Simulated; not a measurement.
# C2H4ClFSi2: results and run times by method

C2H4ClFSi2 (SMILES F[SiH2]C#C[SiH2]Cl) has 10 atoms, and is taken here as neutral and with spin multiplicity 1. A run at the CCSD(T)/def2-TZVPP level (275 basis functions) needed 3.1 min, on 4 threads of an Intel Xeon Platinum 8259CL (Cascade Lake).

Neighbour distances include: Si–Cl 2.05 Å, Si–F 1.59 Å, Si–C 1.82 Å, C–C 1.21 Å. Single points, computed with an electronic-structure code. Hardware for each run: 4 threads of an Intel Xeon Platinum 8259CL (Cascade Lake).

| Method | Basis | Energy (hartree) | Correlation energy (hartree) | HOMO–LUMO gap (eV) | Dipole (D) | Wall time | Notes |
| --- | --- | --- | --- | --- | --- | --- | --- |
| BLYP-D4 | def2-TZVPP (275 functions) | −1217.79641 | – | 4.87 | – | 3.2 s |  |
| revPBE-D4 | def2-TZVPP (275 functions) | −1217.57792 | – | 4.88 | – | 2.8 s |  |
| B97M-V | def2-TZVPP (275 functions) | −1217.52288 | – | 5.32 | – | 9.5 s |  |
| r²SCAN-D4 | def2-TZVPP (275 functions) | −1217.65313 | – | 5.31 | 0.15 | 7.0 s | also forces |
| BHLYP-D4 | def2-TZVPP (275 functions) | −1217.75758 | – | 9.01 | – | 6.0 s |  |
| HSE06-D4 | def2-TZVPP (275 functions) | −1217.20729 | – | 6.15 | – | 5.5 s |  |
| PBE0-D4 | def2-TZVPP (275 functions) | −1217.23699 | – | 6.93 | – | 5.5 s |  |
| B2PLYP | def2-TZVPP (275 functions) | −1217.33811 | – | – | – | 8.5 s | 18 frozen orbitals |
| MP2 | def2-QZVPP (501 functions) | −1216.15485 | −1.04940 | – | – | 32 s | 18 frozen orbitals |
| RPA@PBE | def2-TZVPP (275 functions) | −1216.58096 | −1.59102 | – | – | 6.5 s | 18 frozen orbitals |
| CCSD(T) | def2-TZVPP (275 functions) | −1216.12427 | −1.05778 | – | – | 3.1 min | 18 frozen orbitals |

At the same numerical settings on the same kind of machine, B2PLYP/def2-TZVPP took about 2.7 times as long as BLYP-D4/def2-TZVPP, RPA@PBE/def2-TZVPP about 2.1 times and CCSD(T)/def2-TZVPP about 58 times. No ratio to BLYP-D4/def2-TZVPP is drawn for r²SCAN-D4/def2-TZVPP or MP2/def2-QZVPP, since the runs differ in settings.

The CCSD(T)/def2-TZVPP run was launched with `dft run in.yaml --threads 4 --pin off --events-out ev --progress --plain --max-ram 10444MiB`.

Each time is the wall time of a single run on a shared host, where other jobs can slow it. The program was a development build of December 2026, and later builds may differ in speed. Unless noted, its times include a search for a lower state from other starts. The results hold for the settings shown, and need not be converged.
